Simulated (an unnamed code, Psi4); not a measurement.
# The cost of calculations on NiCl2

NiCl2 has 3 atoms, and is taken here as neutral and with spin multiplicity 3, which need not be its ground state. A run at the CCSD(T)/def2-TZVPD level (140 basis functions) finished in 83 s in the unnamed code, on 2 threads of an AMD EPYC 7R43 (Zen 3), building on an earlier run.

Neighbour distances: Ni–Cl 2.05 Å. Single points, run with the unnamed code. Settings: unrestricted; no search from other starts; started from an earlier run. Hardware for each run: 2 threads of an AMD EPYC 7R43 (Zen 3).

| Method | Basis | Energy (hartree) | Correlation energy (hartree) | Wall time | Notes |
| --- | --- | --- | --- | --- | --- |
| LDA | def2-TZVP (119 functions) | −2423.23071 | – | 2.8 s |  |
| revPBE-D4 | def2-TZVP (119 functions) | −2428.59739 | – | 14 s |  |
| B97M-V | def2-TZVP (119 functions) | −2428.29819 | – | 95 s |  |
| r²SCAN-D4 | def2-TZVP (119 functions) | −2428.78696 | – | 18 s |  |
| HF | def2-TZVP (119 functions) | −2426.00063 | – | 13 s |  |
| B3LYP-D4 | def2-TZVP (119 functions) | −2428.92814 | – | 43 s |  |
| HSE06-D4 | def2-TZVP (119 functions) | −2428.29072 | – | 16 s |  |
| ωB97M-V | def2-TZVP (119 functions) | −2428.71764 | – | 1.9 min |  |
| PBE-QIDH | def2-TZVP (119 functions) | −2427.94569 | – | 18 s | 15 frozen orbitals |
| MP2 | def2-TZVP (119 functions) | −2426.90247 | −0.90183 | 8.0 s | 15 frozen orbitals |
| RPA@PBE | def2-TZVP (119 functions) | −2427.27037 | −1.45985 | 12 s | 15 frozen orbitals |
| CCSD(T) | def2-TZVPD (140 functions) | −2426.94272 | −0.94046 | 83 s | 15 frozen orbitals |

No ratio to LDA/def2-TZVP is drawn for the higher levels, because of different settings or a start from an earlier run.

Another geometry was used too. Neighbour distances: Ni–Cl 1.93 to 1.94 Å. Single points, run with Psi4 1.11. Settings: unrestricted.

| Method | Basis | Energy (hartree) | Correlation energy (hartree) | Notes |
| --- | --- | --- | --- | --- |
| N12 | def2-QZVP (224 functions) | −2429.60672 | – | density fitting |
| revTPSS | aug-cc-pVTZ (193 functions) | −2428.21074 | – | density fitting; also forces |
| HF | def2-TZVP (119 functions) | −2425.96319 | – | also forces |
| B3LYP | 6-31G* (77 functions) | −2428.50342 | – | Cartesian functions |
| DSD-PBEP86 | def2-TZVP (119 functions) | −2427.63178 | – | 15 frozen orbitals; density fitting for correlation |
| MP3 | def2-TZVP (119 functions) | −2426.84445 | −0.88126 | 15 frozen orbitals |

No ratio to N12/def2-QZVP is drawn for the higher levels, since the runs differ in hardware and settings.

The CCSD(T)/def2-TZVPD run was launched with `dft run in.yaml --threads 2 --pin off --events-out ev --progress --plain --max-ram 4352MiB`.

Times are wall-clock times, each measured once on a host shared with other jobs, which makes it rough. The times of the unnamed code are those of a development build of December 2026. The results hold for the settings shown, and need not be converged.
